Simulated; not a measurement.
How long does CCSD(T) take for SiH6OClF?

SiH6OClF has 10 atoms, and is taken here as neutral and with spin multiplicity 1. A run at the CCSD(T)/def2-TZVPP level (230 basis functions) needed 1.7 min, on 4 threads of an Arm Neoverse V2. Every run below took under five minutes.

Neighbour distances: Si–Cl 2.08 Å, Si–H 1.47 to 1.48 Å, F–H 0.95 Å, O–H 0.96 to 0.97 Å. No bond of normal length joins SiH3Cl, HF and H2O, which come within 1.61 Å. The geometry need not be a minimum. Single points, computed with an electronic-structure code. Hardware for each run: 4 threads of an Arm Neoverse V2.

Method     Basis                       Energy (hartree)  Correlation energy (hartree)  HOMO–LUMO gap (eV)  Wall time  Notes
BLYP-D4    def2-TZVPP (230 functions)  −928.50621        –                             –                   1.5 s
PBE-D4     def2-TZVPP (230 functions)  −928.01195        –                             –                   1.4 s
B97M-V     def2-TZVPP (230 functions)  −928.27249        –                             –                   6.0 s
r²SCAN-D4  def2-TZVPP (230 functions)  −928.39282        –                             –                   3.1 s
HF         STO-3G (34 functions)       −915.52841        –                             –                   0.10 s
B3LYP-D4   def2-TZVPP (230 functions)  −928.58736        –                             –                   2.0 s
PBE0-D4    def2-TZVPP (230 functions)  −928.08145        –                             8.91                2.2 s
ωB97M-V    def2-TZVPP (230 functions)  −928.42099        –                             –                   6.5 s
B2PLYP     def2-TZVPP (230 functions)  −928.17607        –                             –                   3.7 s      12 frozen orbitals
MP2        def2-QZVPP (434 functions)  −927.35814        −0.93911                      –                   15 s       12 frozen orbitals
RPA@PBE    def2-TZVPP (230 functions)  −927.73656        −1.39940                      –                   3.9 s      12 frozen orbitals
CCSD(T)    def2-TZVPP (230 functions)  −927.32244        −0.93380                      –                   1.7 min    12 frozen orbitals

At the same numerical settings on the same kind of machine, B2PLYP/def2-TZVPP took about 2.7 times as long as PBE-D4/def2-TZVPP, RPA@PBE/def2-TZVPP about 2.8 times and CCSD(T)/def2-TZVPP about 72 times. No ratio to PBE-D4/def2-TZVPP is drawn for MP2/def2-QZVPP, since the runs differ in settings.

The CCSD(T)/def2-TZVPP run was launched with:
    dft run in.yaml --threads 4 --pin off --events-out ev --progress --plain --max-ram 9574MiB

Times are wall-clock times, each measured once on a host shared with other jobs, which makes it rough. The program was a development build of December 2026, and later builds may differ in speed. Unless noted, its times include a search for a lower state from other starts. The results hold for the settings shown, and need not be converged.
